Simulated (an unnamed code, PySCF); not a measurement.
The cost of calculations on C4H3BrS

C4H3BrS has 9 atoms, and is taken here with a charge of −1 and with spin multiplicity 2. A run at the CCSD(T)/def2-mTZVP level (143 basis functions) finished in 2.0 min in the unnamed code, on 4 threads of an Arm Neoverse V1.

Neighbour distances: C–Br 1.88 Å, C–S 1.70 Å, C–C 1.36 to 1.42 Å, C–H 1.08 Å. Single point, computed with the unnamed code. Settings: def2-mTZVP (143 functions); unrestricted. CCSD(T) (23 frozen orbitals) took 2.0 min on 4 threads of an Arm Neoverse V1. Result: energy −3123.97760 hartree, correlation energy −0.86857 hartree.

Another geometry was used too. Neighbour distances: C–Br 1.88 Å, C–S 1.72 Å, C–C 1.37 to 1.42 Å, C–H 1.09 Å. Single point, computed with PySCF 2.14.0 (with in-house routines). Settings: ma-def2-TZVP (251 functions); unrestricted; density fitting; ωB97X-D3(BJ). Result: energy −3126.59580 hartree.

The highest filled level lies above zero in at least one run, where the extra charge is then held only by the finite basis.

The CCSD(T)/def2-mTZVP run was launched with:
    dft run in.yaml --threads 4 --pin off --events-out ev --progress --plain --max-ram 10444MiB

Each time is the wall time of a single run on a shared host, where other jobs can slow it. The unnamed code was a development build of December 2026, and later builds may differ in speed. Unless noted, its times include a search for a lower state from other starts. Results belong to these settings; their convergence is not shown here.
